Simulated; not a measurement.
# How long does HSE06 take for W18SbS35?

The system is a supercell of composition W18SbS35 with a charge of −1 per cell. A run at the HSE06 level (54 atoms, 1×1×1 shifted k mesh) needed 19 s, on one NVIDIA H100 GPU and 2 threads of an AMD EPYC 7R13 (Zen 3), building on an earlier run.

Cell: 54 atoms, edges of 9.381, 9.381 and 12.165 Å, angles of 90°, 90° and 120°, 17.17 Å³ per atom. Single points with forces, run with an electronic-structure code. Settings: a 1×1×1 shifted k mesh; no spin polarisation. Each one ran with one NVIDIA H100 GPU and 2 threads of an AMD EPYC 7R13 (Zen 3).

| Method | Basis | Gap (eV) | Largest force (eV/Å) | Wall time | Notes |
| --- | --- | --- | --- | --- | --- |
| LDA | PAW (an earlier set), 420 eV | 1.29 | 0.457 | 2.2 s |  |
| PBE | PAW (an earlier set), 550 eV | 1.33 | 0.008 | 6.0 s |  |
| r²SCAN | PAW (an earlier set), 500 eV | 1.47 | 0.467 | 4.1 s |  |
| HSE06 | PAW (an earlier set), 420 eV | – | 0.675 | 19 s | started from an earlier run; also populations and analysis of states |

No ratio to PBE is drawn for r²SCAN or HSE06, since the runs differ in settings. At one k point in this cell, the results of HSE06 may be off.

Each time is the wall time of a single run on a host shared with other jobs, which makes it rough. Other jobs may have used the GPU too. The program was a development build of December 2026, and later builds may differ in speed. Gaps lie between the cell's highest filled and lowest empty level on the k mesh. The 1×1×1 mesh is coarse, and a denser one would cost more. The results hold for the settings shown, and need not be converged.
